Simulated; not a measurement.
# WSi4 at 6 levels of theory: results, times and hardware

WSi4 has 5 atoms, and is taken here as neutral and with spin multiplicity 1. A run at the CCSD(T)/def2-TZVPP level (224 basis functions) took 1.7 min, on 4 threads of an Arm Neoverse V2, building on an earlier run.

Neighbour distances: W–Si 2.26 to 2.37 Å, Si–Si 2.34 to 2.37 Å. Single points, run with an electronic-structure code. Settings: no search from other starts; core potential; started from an earlier run. Each one ran with 4 threads of an Arm Neoverse V2.

| Method | Basis | Energy (hartree) | Correlation energy (hartree) | HOMO–LUMO gap (eV) | Dipole (D) | Wall time | Notes |
| --- | --- | --- | --- | --- | --- | --- | --- |
| PBE-D4 | def2-TZVP (188 functions) | −1224.47733 | – | 0.44 | 3.08 | 2.4 s | also forces |
| r²SCAN-D4 | def2-TZVP (188 functions) | −1224.90946 | – | 0.66 | – | 5.5 s |  |
| B3LYP-D4 | def2-TZVP (188 functions) | −1225.07468 | – | 1.56 | – | 3.4 s |  |
| PBE0-D4 | def2-TZVP (188 functions) | −1224.48904 | – | 1.89 | – | 3.5 s |  |
| r²SCAN0-D4 | def2-TZVP (188 functions) | −1224.81144 | – | 2.05 | – | 6.5 s |  |
| CCSD(T) | def2-TZVPP (224 functions) | −1222.93602 | −1.01380 | – | – | 1.7 min | 20 frozen orbitals |

No ratio to PBE-D4/def2-TZVP is drawn for the higher levels, since the runs differ in settings. The T1 diagnostic reaches 0.061, so coupled cluster is less dependable here than usual.

The CCSD(T)/def2-TZVPP run was launched with `dft run in.yaml --threads 4 --pin off --events-out ev --progress --plain --max-ram 4787MiB`.

Times are wall-clock times, each measured once on a host shared with other jobs, which makes it rough. The program was a development build of December 2026, and later builds may differ in speed. Results belong to these settings; their convergence is not shown here.
